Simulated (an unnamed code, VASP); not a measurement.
# What LDA and r²SCAN cost for CuTlCl3

The system is a crystal of composition CuTlCl3. A run at the r²SCAN level (5 atoms, 5×5×5 k mesh) finished in 2.8 min in VASP, with 1 MPI rank on an Intel Xeon Platinum 8481C (Sapphire Rapids).

Cell: 5 atoms, space group Pm-3m, edges of 4.820 Å, angles of 90°, 22.40 Å³ per atom. Single points, run with VASP 6.6.1. Settings: a 5×5×5 k mesh; no spin polarisation.

| Method | Basis | Gap (eV) | Pressure (GPa) | Wall time | Hardware | Notes |
| --- | --- | --- | --- | --- | --- | --- |
| LDA | PAW (Cl, Cu, Tl_d), 520 eV | none | −4.4 | 14 s | 1 MPI rank, Intel Xeon Platinum 8559C (Emerald Rapids) | also fields on a grid |
| PBEsol | PAW (Cl, Cu, Tl_d), 520 eV | none | −2.0 | 17 s | 1 MPI rank, Intel Xeon Platinum 8559C (Emerald Rapids) | also fields on a grid |
| r²SCAN | PAW (Cl, Cu, Tl_d), 660 eV | none | −0.2 | 2.8 min | 1 MPI rank, Intel Xeon Platinum 8481C (Sapphire Rapids) |  |

No ratio to LDA is drawn for r²SCAN, since the runs differ in hardware and settings. The time of r²SCAN includes a first step with PBE, which took 53 s.

The starting cell is the same as above. Relaxation of cell and atoms, run with the unnamed code. Further output: populations. Settings: plane waves to 500 eV with PAW; an 8×8×8 k mesh; spin-polarised. r²SCAN result: relaxed volume 22.37 Å³/atom, no gap, net moment 0.21 μB.

Each step of the r²SCAN (VASP) run was launched with `mpirun -np 1 vasp_std > vasp.out`.

Times are wall-clock times, each measured once on a host shared with other jobs, which makes it rough. The unnamed code was a development build of December 2026. Some runs may not have reached the lowest state. The results hold for the settings shown, and need not be converged.
